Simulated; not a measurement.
# Timings for C2H7BN: r²SCAN, HSE06 and more

C2H7BN has 11 atoms, and is taken here with a charge of +1 and with spin multiplicity 1. A run at the HSE06-D3(BJ)/pcseg-2 level (218 basis functions) finished in 2.3 s, on 4 threads of an Intel Xeon Platinum 8488C (Sapphire Rapids). Every run below took under a minute.

Neighbour distances include: C–C 1.53 Å, B–N 1.38 Å, B–C 1.56 Å, N–H 1.01 Å. Single points with forces, run with an electronic-structure code. Each one ran with 4 threads of an Intel Xeon Platinum 8488C (Sapphire Rapids).
- r²SCAN (aug-pcseg-2, 345 functions; unrestricted; density fitting): 18 s; energy −159.69429 hartree
- HSE06-D3(BJ) (pcseg-2, 218 functions): 2.3 s; energy −159.58848 hartree
- r²SCANh-D3(BJ) (6-31G, 50 functions; density fitting): 0.90 s; energy −159.58848 hartree

No ratio to r²SCAN/aug-pcseg-2 is drawn for HSE06-D3(BJ)/pcseg-2 or r²SCANh-D3(BJ)/6-31G, since the runs differ in settings.

The HSE06-D3(BJ)/pcseg-2 run was launched with `dft run in.yaml --threads 4 --pin off --events-out ev --progress --plain --max-ram 10444MiB`.

Times are wall-clock times, each measured once on a shared host, where other jobs can slow it. The times of the program are those of a development build of December 2026. Unless noted, its times include a search for a lower state from other starts. The results hold for the settings shown, and need not be converged.
